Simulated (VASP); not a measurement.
# How long does r²SCAN take for EuPdH3?

The system is a crystal of composition EuPdH3. A run at the r²SCAN level (5 atoms, 9×9×9 k mesh) needed 9.0 min in VASP, with 1 MPI rank on an Intel Xeon. Every run below took under ten minutes.

Cell: 5 atoms, space group Pm-3m, edges of 3.800 Å, angles of 90°, 10.98 Å³ per atom. Single points with populations, computed with VASP 6.6.1. Settings: spin-polarised.

| Method | Basis | k mesh | Gap (eV) | Pressure (GPa) | Net moment (μB) | Wall time | Hardware | Notes |
| --- | --- | --- | --- | --- | --- | --- | --- | --- |
| PBE | PAW (Eu, H, Pd), 600 eV | 10×10×10 | none | 0.2 | 7.03 | 3.3 min | 1 MPI rank, Intel Xeon Platinum 8375C (Ice Lake) | also fields on a grid |
| r²SCAN | PAW (Eu, H, Pd), 800 eV | 9×9×9 | none | −0.7 | 6.98 | 9.0 min | 1 MPI rank, Intel Xeon |  |

No cost ratio is given, since the runs differ in hardware and settings. The time of r²SCAN includes a first step with PBE, which took 3.3 min.

Each step of the r²SCAN run was launched with `mpirun -np 1 vasp_std > vasp.out`.

Times are wall-clock times, each measured once on a host shared with other jobs, which makes it rough. The results hold for the settings shown, and need not be converged.
